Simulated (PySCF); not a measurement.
C4H5F2NO2 at 2 levels of theory: results, times and hardware

C4H5F2NO2 (SMILES C=C(OC(F)F)C(N)=O) has 14 atoms, and is taken here as neutral and with spin multiplicity 1. An NMR calculation at the PBE0/pcSseg-1 level (178 basis functions) needed 17 s in PySCF, on 1 thread of an Arm Neoverse V2.

Neighbour distances include: C–F 1.34 to 1.35 Å, C–O 1.21 to 1.39 Å, C–N 1.35 Å, C–C 1.33 to 1.51 Å. NMR calculation, run with PySCF 2.14.0 (with in-house routines). Settings: pcSseg-1 (178 functions); density fitting. PBE0 took 17 s on 1 thread of an Arm Neoverse V2. Result: mean C shielding 50.9 ppm, mean H shielding 25.98 ppm, HOMO–LUMO gap 6.64 eV.

Neighbour distances include: C–F 1.34 to 1.35 Å, C–O 1.21 to 1.39 Å, C–N 1.35 Å, C–C 1.33 to 1.51 Å. NMR calculation, run with PySCF 2.14.0 (with in-house routines). Settings: pcSseg-1 (178 functions); density fitting. revPBE took 26 s on 1 thread of an Intel Xeon 6975P-C (Granite Rapids). Result: mean C shielding 50.0 ppm, mean H shielding 26.14 ppm, HOMO–LUMO gap 4.11 eV.

Each time is the wall time of a single run on a shared host, where other jobs can slow it. Results belong to these settings; their convergence is not shown here.
